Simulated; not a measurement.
# C5H6N2S: results and run times by method

C5H6N2S (SMILES C=Cc1nccn1S) has 14 atoms, and is taken here as neutral and with spin multiplicity 1. A run at the CCSD(T)/def2-SVP level (146 basis functions) needed 38 s, on 2 threads of an Intel Xeon Platinum 8488C (Sapphire Rapids). Every run below took under a minute.

Neighbour distances include: N–S 1.72 Å, C–N 1.32 to 1.39 Å, C–C 1.34 to 1.45 Å, S–H 1.36 Å. Single points, run with an electronic-structure code. Each one ran with 2 threads of an Intel Xeon Platinum 8488C (Sapphire Rapids).

| Method | Basis | Energy (hartree) | Correlation energy (hartree) | Wall time | Notes |
| --- | --- | --- | --- | --- | --- |
| MP2 | def2-TZVPP (343 functions) | −700.70158 | −1.36957 | 14 s | 12 frozen orbitals |
| CCSD(T) | def2-SVP (146 functions) | −700.06677 | −1.20965 | 38 s | 12 frozen orbitals |

No ratio is drawn from the two times, since the runs differ in settings.

Another geometry was used too. Neighbour distances include: N–S 1.70 Å, C–N 1.31 to 1.38 Å, C–C 1.33 to 1.44 Å, S–H 1.35 Å. Single point, run with an electronic-structure code. Settings: def2-SVP (146 functions); no search from other starts. r²SCAN-D4 took 2.1 s on 2 threads of an Intel Xeon Platinum 8488C (Sapphire Rapids). Result: energy −701.24704 hartree, HOMO–LUMO gap 3.84 eV.

The CCSD(T)/def2-SVP run was launched with `dft run input.yaml --threads 2 --pin off --max-ram 5220MiB --events-out events.jsonl --progress --plain --runs-dir runs`.

Each time is the wall time of a single run on a host shared with other jobs, which makes it rough. The program was a development build of December 2026, and later builds may differ in speed. Unless noted, its times include a search for a lower state from other starts. The results hold for the settings shown, and need not be converged.
